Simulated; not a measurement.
How long does HSE06 take for Al32As31H?

The system is a supercell of composition Al32As31H with a charge of −1 per cell. A run at the HSE06 level (64 atoms, 1×1×1 shifted k mesh) needed 42 s, on one NVIDIA GB200 GPU and 8 threads of an Arm Neoverse V2. Every run below took under a minute.

Cell: 64 atoms, edges of 11.348 Å, angles of 90°, 22.83 Å³ per atom. Single point with forces, populations and analysis of states, run with an electronic-structure code. Settings: plane waves to 420 eV with PAW; a 1×1×1 shifted k mesh; spin-polarised; symmetry off. HSE06 took 42 s on one NVIDIA GB200 GPU and 8 threads of an Arm Neoverse V2. Result: largest force 0.132 eV/Å.

At one k point in this cell, the results of HSE06 may be off.

Starting cell: 64 atoms, edges of 11.348 Å, angles of 90°, 22.83 Å³ per atom. Its atoms' positions may differ from those above. Relaxation of the atoms, run with an electronic-structure code. Further output: populations. Settings: plane waves to 420 eV with PAW; a 1×1×1 shifted k mesh; spin-polarised; symmetry off. PBEsol took 18 s on one NVIDIA GB200 GPU and 8 threads of an Arm Neoverse V2. Result: gap 0.39 eV, net moment 1.00 μB.

The HSE06 run was launched with:
    dft run in.yaml --threads 8 --pin off --max-ram 118750MiB --runs-dir r --events-out ev --progress --plain --backend cuda --devices 0, --max-vram 170GiB

Each time is the wall time of a single run on a host shared with other jobs, which makes it rough. Other jobs may have used the GPU too. The program was a development build of December 2026, and later builds may differ in speed. With spin, its times can include a search for a lower state. Gaps lie between the cell's highest filled and lowest empty level on the k mesh. Some runs may not have reached the lowest state. The results hold for the settings shown, and need not be converged.
